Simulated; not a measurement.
# Si2NH4O: results and run times by method

Si2NH4O (SMILES O=[Si]N[SiH3]) has 8 atoms, and is taken here as neutral and with spin multiplicity 2. A run at the CCSD(T)/def2-SVP level (84 basis functions) took 10 s, on 2 threads of an Arm Neoverse V1.

Neighbour distances: Si–O 1.57 Å, Si–N 1.74 to 1.77 Å, Si–H 1.50 Å, N–H 1.03 Å. Single points, computed with an electronic-structure code. Settings: unrestricted. Each run used 2 threads of an Arm Neoverse V1.

| Method | Basis | Energy (hartree) | Correlation energy (hartree) | Wall time | Notes |
| --- | --- | --- | --- | --- | --- |
| MP2 | def2-TZVPP (202 functions) | −710.27631 | −0.66949 | 14 s | 12 frozen orbitals |
| CCSD(T) | def2-SVP (84 functions) | −709.81038 | −0.58617 | 10 s | 12 frozen orbitals |

No ratio is drawn from the two times, since the runs differ in settings.

Another geometry was used too. Neighbour distances: Si–O 1.51 Å, Si–N 1.72 to 1.75 Å, Si–H 1.46 to 1.47 Å, N–H 1.01 Å. Single point, computed with an electronic-structure code. Settings: def2-SVP (84 functions); unrestricted; no search from other starts. r²SCAN-D4 took 2.5 s on 2 threads of an Arm Neoverse V1. Result: energy −710.96594 hartree.

The CCSD(T)/def2-SVP run was launched with `dft run input.yaml --threads 2 --pin off --max-ram 4350MiB --events-out events.jsonl --progress --plain --runs-dir runs`.

Each time is the wall time of a single run on a host shared with other jobs, which makes it rough. The program was a development build of December 2026, and later builds may differ in speed. Unless noted, its times include a search for a lower state from other starts. The results hold for the settings shown, and need not be converged.
